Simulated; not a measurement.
# How long does CCSD(T) take for CH6OSSi2?

CH6OSSi2 (SMILES O[Si]1(S)C[SiH2]1) has 11 atoms, and is taken here as neutral and with spin multiplicity 1. A run at the CCSD(T)/def2-TZVPP level (272 basis functions) needed 3.0 min, on 4 threads of an Arm Neoverse V2. Every run below took under five minutes.

Neighbour distances include: Si–S 2.12 Å, Si–Si 2.24 Å, Si–O 1.64 Å, Si–C 1.86 to 1.93 Å. Single points, run with an electronic-structure code. Hardware for each run: 4 threads of an Arm Neoverse V2.

| Method | Basis | Energy (hartree) | Correlation energy (hartree) | HOMO–LUMO gap (eV) | Dipole (D) | Wall time | Notes |
| --- | --- | --- | --- | --- | --- | --- | --- |
| BLYP-D4 | def2-TZVPP (272 functions) | −1094.21894 | – | 4.34 | – | 2.6 s |  |
| revPBE-D4 | def2-TZVPP (272 functions) | −1094.04426 | – | 4.41 | – | 2.5 s |  |
| B97M-V | def2-TZVPP (272 functions) | −1093.97963 | – | 4.80 | – | 11 s |  |
| r²SCAN-D4 | def2-TZVPP (272 functions) | −1094.11065 | – | 4.88 | 0.82 | 6.5 s | also forces |
| BHLYP-D4 | def2-TZVPP (272 functions) | −1094.19126 | – | 8.09 | – | 4.2 s |  |
| HSE06-D4 | def2-TZVPP (272 functions) | −1093.71783 | – | 5.50 | – | 4.3 s |  |
| PBE0-D4 | def2-TZVPP (272 functions) | −1093.74474 | – | 6.26 | – | 3.8 s |  |
| B2PLYP | def2-TZVPP (272 functions) | −1093.78780 | – | – | – | 7.0 s | 17 frozen orbitals |
| MP2 | def2-QZVPP (504 functions) | −1092.66997 | −0.89195 | – | – | 26 s | 17 frozen orbitals |
| RPA@PBE | def2-TZVPP (272 functions) | −1093.06940 | −1.39392 | – | – | 6.0 s | 17 frozen orbitals |
| CCSD(T) | def2-TZVPP (272 functions) | −1092.66125 | −0.91774 | – | – | 3.0 min | 17 frozen orbitals |

With matching settings and hardware, B2PLYP/def2-TZVPP took about 2.7 times as long as BLYP-D4/def2-TZVPP, RPA@PBE/def2-TZVPP about 2.4 times and CCSD(T)/def2-TZVPP about 69 times. No ratio to BLYP-D4/def2-TZVPP is drawn for r²SCAN-D4/def2-TZVPP or MP2/def2-QZVPP, since the runs differ in settings.

The CCSD(T)/def2-TZVPP run was launched with `dft run in.yaml --threads 4 --pin off --events-out ev --progress --plain --max-ram 10444MiB`.

Times are wall-clock times, each measured once on a shared host, where other jobs can slow it. The times of the program are those of a development build of December 2026. Unless noted, its times include a search for a lower state from other starts. Results belong to these settings; their convergence is not shown here.
